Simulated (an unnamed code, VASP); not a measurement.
# Timings for WMo2S6: r²SCAN

The system is a crystal of composition WMo2S6. A relaxation of cell and atoms at the r²SCAN+rVV10 level (9 atoms, 6×6×6 k mesh) needed 2.6 min in the unnamed code, on 4 threads of an Intel Xeon at 2.5 GHz (Skylake/Cascade Lake).

Starting cell: 9 atoms, space group Fm-3m, edges of 5.942 Å, angles of 60°, 16.48 Å³ per atom. Relaxation of cell and atoms, computed with the unnamed code. Settings: plane waves to 500 eV with PAW; a 6×6×6 k mesh; no spin polarisation. r²SCAN+rVV10 took 2.6 min on 4 threads of an Intel Xeon at 2.5 GHz (Skylake/Cascade Lake). Result: relaxed volume 17.47 Å³/atom, no gap.

The cell is the same as at the start above. Single point with forces and stress, computed with VASP 6.6.1. Settings: plane waves to 500 eV with PAW (Mo_sv, S, W_sv); a 4×4×4 k mesh; no spin polarisation; PBEsol. Result: no gap, pressure 0.2 GPa, largest force 0.007 eV/Å.

The r²SCAN+rVV10 run was launched with `dft run input.yaml --threads 4 --pin off --max-ram 4608MiB --backend cpu --events-out ev --progress --plain --runs-dir out`.

Each time is the wall time of a single run on a host shared with other jobs, which makes it rough. The times of the unnamed code are those of a development build of December 2026. Results belong to these settings; their convergence is not shown here.
